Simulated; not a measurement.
# The cost of calculations on RuCu4

RuCu4 has 5 atoms, and is taken here with a charge of −1 and with spin multiplicity 2. A run at the RPA@PBE/def2-TZVPD level (232 basis functions) finished in 33 s, on 4 threads of an Arm Neoverse V2, building on an earlier run.

Neighbour distances: Ru–Cu 2.41 to 2.46 Å, Cu–Cu 2.38 to 2.45 Å. Single points, run with an electronic-structure code. Settings: unrestricted; no search from other starts. Hardware for each run: 4 threads of an Arm Neoverse V2.

| Method | Basis | Energy (hartree) | Correlation energy (hartree) | Wall time | Notes |
| --- | --- | --- | --- | --- | --- |
| PBE-D4 | def2-TZVPD (232 functions) | −6656.18904 | – | 36 s | core potential; started from an earlier run; also forces |
| r²SCAN-D4 | def2-TZVPD (232 functions) | −6657.09037 | – | 97 s | core potential; started from an earlier run |
| HF | STO-3G (99 functions) | −10879.88806 | – | 37 s |  |
| PBE0-D4 | def2-TZVPD (232 functions) | −6656.08143 | – | 48 s | core potential; started from an earlier run |
| B2PLYP | def2-TZVPD (232 functions) | −6655.71737 | – | 2.4 min | 36 frozen orbitals; core potential; started from an earlier run |
| MP2 | def2-TZVPD (232 functions) | −6652.04867 | −2.20824 | 1.8 min | 36 frozen orbitals; core potential; started from an earlier run |
| RPA@PBE | def2-TZVPD (232 functions) | −6652.43587 | −2.94171 | 33 s | 36 frozen orbitals; core potential; started from an earlier run |

No ratio to PBE-D4/def2-TZVPD is drawn for the higher levels, since the runs differ in settings. The highest filled level lies above zero in at least one run, where the extra charge is then held only by the finite basis. ⟨S²⟩ of the unrestricted determinant reaches 8.39, against 0.75 for a pure spin state.

The RPA@PBE/def2-TZVPD run was launched with `dft run in.yaml --threads 4 --pin off --events-out ev --progress --plain --max-ram 4787MiB`.

Times are wall-clock times, each measured once on a host shared with other jobs, which makes it rough. The times of the program are those of a development build of December 2026. The results hold for the settings shown, and need not be converged.
